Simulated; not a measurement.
# How long does r²SCAN take for CH2BClF?

CH2BClF (SMILES F.[BH][C]Cl) has 6 atoms, and is taken here as neutral and with spin multiplicity 2. A run at the r²SCAN-D4/def2-SVP level (70 basis functions) needed 0.96 s, on 2 threads of an Intel Xeon 6975P-C (Granite Rapids). Every run below took under ten seconds.

Neighbour distances: C–Cl 1.64 Å, B–C 1.35 Å, F–H 0.95 Å, B–H 1.14 Å. No bond of normal length joins CHBCl and HF, which come within 2.02 Å. Single points, computed with an electronic-structure code. Settings: unrestricted. Hardware for each run: 2 threads of an Intel Xeon 6975P-C (Granite Rapids).

| Method | Basis | Energy (hartree) | Wall time | Notes |
| --- | --- | --- | --- | --- |
| r²SCAN-D4 | def2-SVP (70 functions) | −623.67731 | 0.96 s | no search from other starts |
| HF | STO-3G (26 functions) | −615.33977 | 0.22 s |  |

No ratio is drawn from the two times, since the runs differ in settings.

The r²SCAN-D4/def2-SVP run was launched with `dft run input.yaml --threads 2 --pin off --max-ram 4350MiB --events-out events.jsonl --progress --plain --runs-dir runs`.

Each time is the wall time of a single run on a shared host, where other jobs can slow it. The program was a development build of December 2026, and later builds may differ in speed. Unless noted, its times include a search for a lower state from other starts. The results hold for the settings shown, and need not be converged.
